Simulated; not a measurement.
# What r²SCAN and CCSD(T) cost for C2H9BrSi2

C2H9BrSi2 (SMILES C[SiH](Br)C[SiH3]) has 14 atoms, and is taken here as neutral and with spin multiplicity 1. A run at the CCSD(T)/def2-SVP level (141 basis functions) finished in 30 s, on 2 threads of an Intel Xeon Platinum 8259CL (Cascade Lake). Every run below took under a minute.

Neighbour distances: Si–Br 2.25 Å, Si–C 1.87 to 1.89 Å, Si–H 1.49 to 1.50 Å, C–H 1.10 to 1.11 Å. Single points, run with an electronic-structure code. Each run used 2 threads of an Intel Xeon Platinum 8259CL (Cascade Lake).

| Method | Basis | Energy (hartree) | Correlation energy (hartree) | HOMO–LUMO gap (eV) | Dipole (D) | Wall time | Notes |
| --- | --- | --- | --- | --- | --- | --- | --- |
| PBE0 | def2-SVPD (201 functions) | −3233.65137 | – | 8.27 | 2.30 | 11 s | also forces |
| MP2 | def2-TZVPP (320 functions) | −3232.27099 | −0.88390 | – | – | 16 s | 21 frozen orbitals |
| CCSD(T) | def2-SVP (141 functions) | −3231.58404 | −0.80748 | – | – | 30 s | 21 frozen orbitals |

No ratio to PBE0/def2-SVPD is drawn for MP2/def2-TZVPP or CCSD(T)/def2-SVP, since the runs differ in settings.

Another geometry was used too. Neighbour distances: Si–Br 2.24 Å, Si–C 1.89 to 1.91 Å, Si–H 1.46 to 1.47 Å, C–H 1.09 Å. Single point, run with an electronic-structure code. Settings: def2-SVP (141 functions); no search from other starts. r²SCAN-D4 took 3.3 s on 2 threads of an Intel Xeon Platinum 8259CL (Cascade Lake). Result: energy −3234.17193 hartree, HOMO–LUMO gap 7.08 eV.

The CCSD(T)/def2-SVP run was launched with `dft run input.yaml --threads 2 --pin off --max-ram 5220MiB --events-out events.jsonl --progress --plain --runs-dir runs`.

Each time is the wall time of a single run on a host shared with other jobs, which makes it rough. The times of the program are those of a development build of December 2026. Unless noted, its times include a search for a lower state from other starts. The results hold for the settings shown, and need not be converged.
